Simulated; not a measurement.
# How long does HSE06 take for NaInSe2?

The system is a crystal of composition NaInSe2. A run at the HSE06 level (4 atoms, 4×4×4 k mesh) took 1.9 min, on 4 threads of an Arm Neoverse V1. Every run below took under five minutes.

Cell: 4 atoms, space group Pmm2, edges of 4.304, 4.187 and 6.948 Å, angles of 90°, 31.30 Å³ per atom. Single points with forces, stress and bands on a path, computed with an electronic-structure code. Settings: no spin polarisation. Each run used 4 threads of an Arm Neoverse V1.
- PBE (plane waves to 420 eV with PAW; 6×6×4 mesh): 6.1 s; gap 0.81 eV, pressure 0.4 GPa, largest force 0.173 eV/Å
- r²SCAN (plane waves to 500 eV with PAW; 6×6×4 mesh): 13 s; gap 1.21 eV, pressure −0.9 GPa, largest force 0.001 eV/Å
- HSE06 (plane waves to 420 eV with PAW; 4×4×4 mesh; also fields on a grid): 1.9 min; gap 1.73 eV, pressure −0.7 GPa, largest force 0.072 eV/Å

No ratio to PBE is drawn for r²SCAN or HSE06, since the runs differ in settings.

The HSE06 run was launched with `dft run input.yaml --threads 4 --pin off --max-ram 3686MiB --backend cpu --events-out ev --progress --plain --runs-dir out`.

Times are wall-clock times, each measured once on a shared host, where other jobs can slow it. The times of the program are those of a development build of December 2026. Gaps are read on the k mesh, which can miss the band edges. Results belong to these settings; their convergence is not shown here.
